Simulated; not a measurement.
# C2H3AlBF at 4 levels of theory: results, times and hardware

C2H3AlBF (SMILES BC#[C][AlH][F]) has 8 atoms, and is taken here as neutral and with spin multiplicity 1. A run at the CCSD(T)/def2-SVP level (89 basis functions) took 14 s, on 1 thread of an Intel Xeon at 2.5 GHz (Skylake/Cascade Lake). Every run below took under a minute.

Neighbour distances include: Al–F 1.66 Å, Al–C 1.90 Å, C–C 1.24 Å, B–C 1.50 Å. Single points, run with an electronic-structure code. Each one ran with 1 thread of an Intel Xeon at 2.5 GHz (Skylake/Cascade Lake).
- PBE0 (def2-TZVPD, 221 functions; also forces): 24 s; energy −444.88756 hartree, HOMO–LUMO gap 5.47 eV, dipole 1.33 D
- MP2 (def2-TZVPP, 208 functions; 9 frozen orbitals): 17 s; energy −444.35595 hartree, correlation energy −0.71383 hartree
- CCSD(T) (def2-SVP, 89 functions; 9 frozen orbitals): 14 s; energy −443.93348 hartree, correlation energy −0.62034 hartree

No ratio to PBE0/def2-TZVPD is drawn for MP2/def2-TZVPP or CCSD(T)/def2-SVP, since the runs differ in settings.

Another geometry was used too. Neighbour distances include: Al–F 1.65 Å, Al–C 1.94 Å, C–C 1.23 Å, B–C 1.50 Å. Single point, computed with an electronic-structure code. Settings: def2-SVP (89 functions); no search from other starts. r²SCAN-D4 took 3.9 s on 1 thread of an Intel Xeon at 2.5 GHz (Skylake/Cascade Lake). Result: energy −444.77041 hartree.

The CCSD(T)/def2-SVP run was launched with `dft run input.yaml --threads 1 --pin off --max-ram 2610MiB --events-out events.jsonl --progress --plain --runs-dir runs`.

Times are wall-clock times, each measured once on a host shared with other jobs, which makes it rough. The program was a development build of December 2026, and later builds may differ in speed. Unless noted, its times include a search for a lower state from other starts. Results belong to these settings; their convergence is not shown here.
